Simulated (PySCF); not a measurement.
# C5H5F3O at 3 levels of theory: results, times and hardware

C5H5F3O (SMILES FC(F)=C(F)C1CCO1) has 14 atoms, and is taken here as neutral and with spin multiplicity 1. An NMR calculation at the PBE0/pcSseg-1 level (178 basis functions) needed 23 s in PySCF, on 1 thread of an Arm Neoverse V2. Every run below took under a minute.

Neighbour distances: C–F 1.32 to 1.35 Å, C–O 1.43 Å, C–C 1.33 to 1.54 Å, C–H 1.09 to 1.10 Å. NMR calculations with field gradients, run with PySCF 2.14.0 (with in-house routines). Settings: pcSseg-1 (178 functions); density fitting. Each one ran with 1 thread of an Arm Neoverse V2.
- BLYP (also a triplet excitation): 31 s; mean C shielding 75.7 ppm, mean H shielding 27.57 ppm, HOMO–LUMO gap 4.88 eV
- PBE0: 23 s; mean C shielding 87.9 ppm, mean H shielding 27.56 ppm, HOMO–LUMO gap 7.30 eV
- ωB97X-D (continuum solvent, chloroform): 29 s; mean C shielding 87.3 ppm, mean H shielding 27.56 ppm, HOMO–LUMO gap 11.06 eV

No ratio to BLYP is drawn for PBE0 or ωB97X-D, since the runs differ in settings.

Each time is the wall time of a single run on a host shared with other jobs, which makes it rough. Results belong to these settings; their convergence is not shown here.
